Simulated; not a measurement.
# What PBE and HSE06 cost for VSi63C64

The system is a supercell of composition VSi63C64 with a charge of −1 per cell. A run at the HSE06 level (128 atoms, 1×1×1 shifted k mesh) finished in 1.7 min, on one NVIDIA H100 GPU and 4 threads of an AMD EPYC 7R13 (Zen 3), building on an earlier run. Every run below took under five minutes.

Cell: 128 atoms, edges of 12.388 Å, angles of 60°, 10.50 Å³ per atom. Single points with forces, run with an electronic-structure code. Settings: no spin polarisation. Hardware for each run: one NVIDIA H100 GPU and 4 threads of an AMD EPYC 7R13 (Zen 3).

| Method | Basis | k mesh | Gap (eV) | Largest force (eV/Å) | Wall time | Notes |
| --- | --- | --- | --- | --- | --- | --- |
| PBE | PAW (an earlier set), 420 eV | 2×2×2 shifted | none | 0.305 | 10 s | started from an earlier run; also populations and analysis of states |
| r²SCAN | PAW (an earlier set), 500 eV | 2×2×2 shifted | none | 0.277 | 11 s |  |
| HSE06 | PAW (an earlier set), 420 eV | 1×1×1 shifted | 0.31 | 0.580 | 1.7 min | started from an earlier run; also populations and analysis of states |

No ratio to PBE is drawn for r²SCAN or HSE06, since the runs differ in settings.

Times are wall-clock times, each measured once on a host shared with other jobs, which makes it rough. Other jobs may have used the GPU too. The program was a development build of December 2026, and later builds may differ in speed. Gaps lie between the cell's highest filled and lowest empty level on the k mesh. Results belong to these settings; their convergence is not shown here.
